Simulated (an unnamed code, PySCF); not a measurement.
What r²SCAN and CCSD(T) cost for C6H9NSi

C6H9NSi (SMILES C=Cc1cccn1[SiH3]) has 17 atoms, and is taken here as neutral and with spin multiplicity 1. A run at the CCSD(T)/def2-SVP level (161 basis functions) took 98 s in the unnamed code, on 2 threads of an Arm Neoverse V2.

Neighbour distances include: Si–N 1.78 Å, C–N 1.39 to 1.40 Å, C–C 1.34 to 1.45 Å, Si–H 1.48 to 1.49 Å. Single points, computed with the unnamed code. Each one ran with 2 threads of an Arm Neoverse V2.

Method   Basis                       Energy (hartree)  Correlation energy (hartree)  Wall time  Notes
MP2      def2-TZVPP (385 functions)  −577.21572        −1.28997                      29 s       12 frozen orbitals
CCSD(T)  def2-SVP (161 functions)    −576.67511        −1.16656                      98 s       12 frozen orbitals

No cost ratio is given, since the runs differ in settings.

Another geometry was used too. Neighbour distances include: Si–N 1.78 Å, C–N 1.38 to 1.39 Å, C–C 1.34 to 1.45 Å, Si–H 1.49 Å. NMR calculation, computed with PySCF 2.14.0 (with in-house routines). Settings: pcSseg-1 (188 functions); density fitting; CAM-B3LYP. Result: mean C shielding 53.7 ppm, mean H shielding 25.55 ppm, HOMO–LUMO gap 7.34 eV.

Another geometry was used too. Neighbour distances include: Si–N 1.75 Å, C–N 1.37 to 1.38 Å, C–C 1.33 to 1.44 Å, Si–H 1.46 Å. Single point, computed with the unnamed code. Settings: def2-SVP (161 functions); no search from other starts. r²SCAN-D4 took 4.5 s on 2 threads of an Arm Neoverse V2. Result: energy −577.78223 hartree, HOMO–LUMO gap 3.64 eV.

The CCSD(T)/def2-SVP run was launched with:
    dft run input.yaml --threads 2 --pin off --max-ram 5220MiB --events-out events.jsonl --progress --plain --runs-dir runs

Each time is the wall time of a single run on a host shared with other jobs, which makes it rough. The times of the unnamed code are those of a development build of December 2026. Unless noted, its times include a search for a lower state from other starts. Results belong to these settings; their convergence is not shown here.
